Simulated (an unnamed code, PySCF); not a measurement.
What r²SCAN and MP2 cost for CH11PSi3

CH11PSi3 (SMILES C[SiH2][SiH]([SiH3])P) has 16 atoms, and is taken here as neutral and with spin multiplicity 1. A run at the MP2/def2-TZVPP level (353 basis functions) finished in 9.3 s in the unnamed code, on 4 threads of an Arm Neoverse V1.

Neighbour distances include: Si–P 2.29 Å, Si–Si 2.35 Å, Si–C 1.89 Å, P–H 1.43 Å. Single points, run with the unnamed code. Each run used 4 threads of an Arm Neoverse V1.

Method   Basis                       Energy (hartree)  Correlation energy (hartree)  Wall time  Notes
MP2      def2-TZVPP (353 functions)  −1252.59370       −0.71964                      9.3 s      21 frozen orbitals
CCSD(T)  def2-SVP (141 functions)    −1252.09526       −0.69078                      13 s       21 frozen orbitals

No ratio is drawn from the two times, since the runs differ in settings.

Another geometry was used too. Neighbour distances include: Si–P 2.25 Å, Si–Si 2.34 to 2.35 Å, Si–C 1.90 Å, P–H 1.38 Å. NMR calculation with field gradients and fields on a grid, computed with PySCF 2.14.0 (with in-house routines). Settings: pcSseg-1 (168 functions); density fitting; PBE0. Result: mean C shielding 194.0 ppm, mean H shielding 29.43 ppm, HOMO–LUMO gap 6.51 eV.

Another geometry was used too. Neighbour distances include: Si–P 2.26 Å, Si–Si 2.34 Å, Si–C 1.90 Å, P–H 1.38 Å. Single point, run with the unnamed code. Settings: def2-SVP (141 functions); no search from other starts. r²SCAN-D4 took 2.1 s on 4 threads of an Arm Neoverse V1. Result: energy −1254.01379 hartree.

The MP2/def2-TZVPP run was launched with:
    dft run input.yaml --threads 4 --pin off --max-ram 7830MiB --events-out events.jsonl --progress --plain --runs-dir runs

Times are wall-clock times, each measured once on a host shared with other jobs, which makes it rough. The times of the unnamed code are those of a development build of December 2026. Unless noted, its times include a search for a lower state from other starts. The results hold for the settings shown, and need not be converged.
